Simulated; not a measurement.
# EuF2: results and run times by method

The system is a slab of composition EuF2. A run at the r²SCAN level (3 atoms, 9×9×1 k mesh) took 92 s, on 4 threads of an Intel Xeon at 2.5 GHz (Skylake/Cascade Lake). Every run below took under five minutes.

Cell: 3 atoms, edges of 3.913, 3.913 and 32.000 Å, angles of 90°, 90° and 120°. Single points with forces, stress, bands on a path and populations, computed with an electronic-structure code. Settings: a 9×9×1 k mesh; spin-polarised.
- PBE-D3(BJ)+U (plane waves to 420 eV with PAW; U = 6 eV on Eu; also DOS and Bader charges): 27 s on 4 threads of an Arm Neoverse V2; gap 2.67 eV, largest force 0.002 eV/Å, net moment 7.00 μB
- r²SCAN (plane waves to 500 eV with PAW; also fields on a grid): 92 s on 4 threads of an Intel Xeon at 2.5 GHz (Skylake/Cascade Lake); gap 0.38 eV, largest force 0.176 eV/Å, net moment 7.00 μB

No ratio is drawn from the two times, since the runs differ in hardware and settings.

The r²SCAN run was launched with `dft run input.yaml --threads 4 --pin off --max-ram 10240MiB --backend cpu --events-out ev --progress --plain --runs-dir out`.

Times are wall-clock times, each measured once on a host shared with other jobs, which makes it rough. The times of the program are those of a development build of December 2026. With spin, its times can include a search for a lower state. Gaps lie between the cell's highest filled and lowest empty level on the k mesh. Some runs may not have reached the lowest state. The results hold for the settings shown, and need not be converged.
